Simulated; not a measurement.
# How long does r²SCAN take for Si3H3OCl?

Si3H3OCl (SMILES O=[Si]=[SiH][SiH2]Cl) has 8 atoms, and is taken here as neutral and with spin multiplicity 1. A run at the r²SCAN-D4/def2-SVP level (101 basis functions) took 1.2 s, on 2 threads of an Intel Xeon 6975P-C (Granite Rapids). Every run below took under ten seconds.

Neighbour distances: Si–Cl 2.05 Å, Si–Si 2.24 to 2.32 Å, Si–O 1.51 Å, Si–H 1.46 to 1.51 Å. Single points, computed with an electronic-structure code. Each run used 2 threads of an Intel Xeon 6975P-C (Granite Rapids).

| Method | Basis | Energy (hartree) | HOMO–LUMO gap (eV) | Wall time | Notes |
| --- | --- | --- | --- | --- | --- |
| r²SCAN-D4 | def2-SVP (101 functions) | −1405.08775 | 2.65 | 1.2 s | no search from other starts |
| HF | STO-3G (44 functions) | −1386.93138 | – | 0.16 s |  |

No ratio is drawn from the two times, since the runs differ in settings.

The r²SCAN-D4/def2-SVP run was launched with `dft run input.yaml --threads 2 --pin off --max-ram 4350MiB --events-out events.jsonl --progress --plain --runs-dir runs`.

Each time is the wall time of a single run on a host shared with other jobs, which makes it rough. The program was a development build of December 2026, and later builds may differ in speed. Unless noted, its times include a search for a lower state from other starts. The results hold for the settings shown, and need not be converged.
